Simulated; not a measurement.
# WH3ClF4: results and run times by method

WH3ClF4 has 9 atoms, and is taken here as neutral and with spin multiplicity 1. A geometry optimisation at the PBE0-D4/def2-SVP level (121 basis functions) finished in 33 s, on 4 threads of an Arm Neoverse V1. Every run below took under a minute.

Neighbour distances at the start: W–F 1.85 to 1.86 Å, W–H 1.68 to 1.69 Å, Cl–H 1.33 Å. No bond of normal length joins WH2F4 and HCl, which come within 2.12 Å. Geometry optimisation, run with an electronic-structure code. Settings: def2-SVP (121 functions); core potential. PBE0-D4 took 33 s on 4 threads of an Arm Neoverse V1. Result: energy −927.59864 hartree, dipole 1.38 D.

Neighbour distances at the start: W–F 1.83 to 1.89 Å, W–H 1.67 to 1.70 Å, Cl–H 1.32 Å. No bond of normal length joins WH2F4 and HCl, which come within 1.87 Å. Geometry optimisation, run with an electronic-structure code. Settings: def2-SVP (121 functions); core potential. HF took 55 s on 2 threads of an Arm Neoverse V2. Result: energy −924.99043 hartree, dipole 1.83 D.

The PBE0-D4 run was launched with `dft run input.yaml --threads 4 --pin off --max-ram 5120MiB --backend cpu --events-out ev --progress --plain --runs-dir out`.

Each time is the wall time of a single run on a shared host, where other jobs can slow it. The times of the program are those of a development build of December 2026. Unless noted, its times include a search for a lower state from other starts. Results belong to these settings; their convergence is not shown here.
